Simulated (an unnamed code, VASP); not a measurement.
# Be3C: results and run times by method

The system is a crystal of composition Be3C. A relaxation of cell and atoms at the r²SCAN level (4 atoms, 16×16×16 k mesh) took 26 s in the unnamed code, on 1 thread of an Arm Neoverse V1.

Starting cell: 4 atoms, space group Pm-3m, edges of 3.000 Å, angles of 90°, 6.75 Å³ per atom. Relaxation of cell and atoms, computed with the unnamed code. Settings: plane waves to 500 eV with PAW; a 16×16×16 k mesh; no spin polarisation. r²SCAN took 26 s on 1 thread of an Arm Neoverse V1. Result: relaxed volume 6.71 Å³/atom, no gap.

Starting cell: 8 atoms, space group P4_2/mmc, edges of 3.336, 3.336 and 7.019 Å, angles of 90°, 9.76 Å³ per atom. Relaxation of cell and atoms, run with VASP 6.6.1. Settings: plane waves to 600 eV with PAW (Be, C); a 12×12×6 k mesh; no spin polarisation; PBE. Result: relaxed volume 9.75 Å³/atom, no gap.

The r²SCAN run was launched with `dft run input.yaml --threads 1 --pin off --max-ram 2560MiB --backend cpu --events-out ev --progress --plain --runs-dir out`.

Times are wall-clock times, each measured once on a host shared with other jobs, which makes it rough. The times of the unnamed code are those of a development build of December 2026. The results hold for the settings shown, and need not be converged.
